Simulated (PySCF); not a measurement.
# Timings for C5H7FO2: KT3 and B3LYP

C5H7FO2 (SMILES CCOCC(F)=C=O) has 15 atoms, and is taken here as neutral and with spin multiplicity 1. A run at the B3LYP/def2-SVP level (147 basis functions) needed 7.8 s in PySCF, on 1 thread of an Intel Xeon 6975P-C (Granite Rapids). Every run below took under a minute.

Neighbour distances: C–F 1.36 Å, C–O 1.17 to 1.41 Å, C–C 1.30 to 1.53 Å, C–H 1.09 to 1.10 Å. Single point, computed with PySCF 2.14.0 (with in-house routines). Settings: def2-SVP (147 functions); density fitting; continuum solvent, benzene. B3LYP took 7.8 s on 1 thread of an Intel Xeon 6975P-C (Granite Rapids). Result: energy −444.62340 hartree, HOMO–LUMO gap 4.39 eV, dipole 1.90 D.

The geometry is the same as above. NMR calculation, run with PySCF 2.14.0 (with in-house routines). Settings: pcSseg-1 (171 functions); density fitting; continuum solvent, benzene. KT3 took 15 s on 1 thread of an Intel Xeon 6975P-C (Granite Rapids). Result: mean C shielding 87.5 ppm, mean H shielding 28.66 ppm, HOMO–LUMO gap 2.54 eV.

Times are wall-clock times, each measured once on a shared host, where other jobs can slow it. The results hold for the settings shown, and need not be converged.
